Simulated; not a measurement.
Timings for CH11AlBInSi2: BLYP, CCSD(T) and more

CH11AlBInSi2 has 17 atoms, and is taken here as neutral and with spin multiplicity 1. A run at the CCSD(T)/def2-TZVPP level (392 basis functions) needed 16 s, on one NVIDIA H100 GPU and 2 threads of an AMD EPYC 7R13 (Zen 3).

Neighbour distances include: In–C 2.13 Å, In–B 2.43 Å, Si–Si 2.35 Å, Al–Si 2.42 Å. Single points, computed with an electronic-structure code. Settings: core potential. Hardware for each run: one NVIDIA H100 GPU and 2 threads of an AMD EPYC 7R13 (Zen 3).

Method     Basis                       Energy (hartree)  Correlation energy (hartree)  HOMO–LUMO gap (eV)  Dipole (D)  Wall time  Notes
BLYP-D4    def2-TZVPP (392 functions)  −1081.06328       –                             3.28                –           2.5 s
revPBE-D4  def2-TZVPP (392 functions)  −1081.04360       –                             3.37                –           2.4 s
B97M-V     def2-TZVPP (392 functions)  −1080.96686       –                             3.65                –           4.3 s
r²SCAN-D4  def2-TZVPP (392 functions)  −1081.09430       –                             3.73                3.50        3.4 s      also forces
HSE06-D4   def2-TZVPP (392 functions)  −1080.68377       –                             4.26                –           3.2 s
LC-ωPBE    def2-TZVPP (392 functions)  −1080.86506       –                             9.41                –           2.8 s
PBE0-D4    def2-TZVPP (392 functions)  −1080.71092       –                             5.01                –           4.0 s
PBE-QIDH   def2-TZVPP (392 functions)  −1080.22093       –                             –                   –           3.8 s      21 frozen orbitals
MP2        def2-QZVPP (736 functions)  −1079.14499       −1.16551                      –                   –           6.0 s      21 frozen orbitals
RPA@PBE    def2-TZVPP (392 functions)  −1079.49315       −1.63455                      –                   –           4.4 s      21 frozen orbitals
CCSD(T)    def2-TZVPP (392 functions)  −1078.99994       −1.04948                      –                   –           16 s       21 frozen orbitals

No ratio to BLYP-D4/def2-TZVPP is drawn for the higher levels, because of different settings or a GPU on a shared host.

The CCSD(T)/def2-TZVPP run was launched with:
    dft run in.yaml --threads 2 --pin off --events-out ev --progress --plain --max-ram 22528MiB --backend cuda --devices 0, --max-vram 18GiB

Times are wall-clock times, each measured once on a shared host, where other jobs can slow it. Other jobs may have used the GPU too. The times of the program are those of a development build of December 2026. Unless noted, its times include a search for a lower state from other starts. Results belong to these settings; their convergence is not shown here.
